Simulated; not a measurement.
# ScP: results and run times by method

The system is a crystal of composition ScP. A relaxation of cell and atoms at the r²SCAN level (2 atoms, 18×18×18 k mesh) took 38 s, on 1 thread of an Arm Neoverse V2. Every run below took under a minute.

Starting cell: 2 atoms, space group Fm-3m, edges of 3.767 Å, angles of 60°, 18.89 Å³ per atom. Relaxations of cell and atoms, computed with an electronic-structure code. Settings: an 18×18×18 k mesh; no spin polarisation. Each run used 1 thread of an Arm Neoverse V2.
- PBE (plane waves to 420 eV with PAW): 22 s; relaxed volume 18.74 Å³/atom, no gap
- r²SCAN (plane waves to 500 eV with PAW): 38 s; relaxed volume 18.80 Å³/atom, no gap

No ratio is drawn from the two times, since the runs differ in settings.

The r²SCAN run was launched with `dft run input.yaml --threads 1 --pin off --max-ram 2560MiB --backend cpu --events-out ev --progress --plain --runs-dir out`.

Times are wall-clock times, each measured once on a host shared with other jobs, which makes it rough. The program was a development build of December 2026, and later builds may differ in speed. The results hold for the settings shown, and need not be converged.
